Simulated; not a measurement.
# Timings for Si18N23Cl: PBE, HSE06 and more

The system is a supercell of composition Si18N23Cl with a charge of +2 per cell. A run at the HSE06 level (42 atoms, 1×1×1 shifted k mesh) took 27 s, on 8 threads of an Arm Neoverse V1, building on an earlier run. Every run below took under a minute.

Cell: 42 atoms, edges of 7.663, 7.663 and 8.778 Å, angles of 90°, 90° and 120°, 10.63 Å³ per atom. Single points with forces, computed with an electronic-structure code. Settings: no spin polarisation. Each one ran with 8 threads of an Arm Neoverse V1.

| Method | Basis | k mesh | Gap (eV) | Largest force (eV/Å) | Wall time | Notes |
| --- | --- | --- | --- | --- | --- | --- |
| PBE | PAW (an earlier set), 420 eV | 2×2×2 shifted | 4.09 | 0.238 | 9.2 s | started from an earlier run; also populations and analysis of states |
| r²SCAN | PAW (an earlier set), 500 eV | 1×1×1 shifted | 5.11 | 0.305 | 5.5 s |  |
| HSE06 | PAW (an earlier set), 420 eV | 1×1×1 shifted | 5.97 | 0.313 | 27 s | started from an earlier run; also populations and analysis of states |

No ratio to PBE is drawn for r²SCAN or HSE06, since the runs differ in settings.

Another structure of this composition, at the start: 42 atoms, edges of 7.625, 7.625 and 8.731 Å, angles of 90°, 90° and 120°, 10.47 Å³ per atom. Relaxation of the atoms, run with an electronic-structure code. Further output: populations and analysis of states. Settings: plane waves to 420 eV with PAW; a 1×1×1 shifted k mesh; no spin polarisation; symmetry off. HSE06 took 18 s on one NVIDIA GB300 GPU and 8 threads of an Arm Neoverse V2. Result: gap 6.04 eV.

The HSE06 (single point) run was launched with `dft run input.yaml --threads 8 --pin off --max-ram 18841MiB --backend cpu --events-out ev --progress --plain --runs-dir out`.

Times are wall-clock times, each measured once on a shared host, where other jobs can slow it. Other jobs may have used the GPU too. The times of the program are those of a development build of December 2026. Gaps lie between the cell's highest filled and lowest empty level on the k mesh. The 1×1×1 mesh is coarse, and a denser one would cost more. The results hold for the settings shown, and need not be converged.
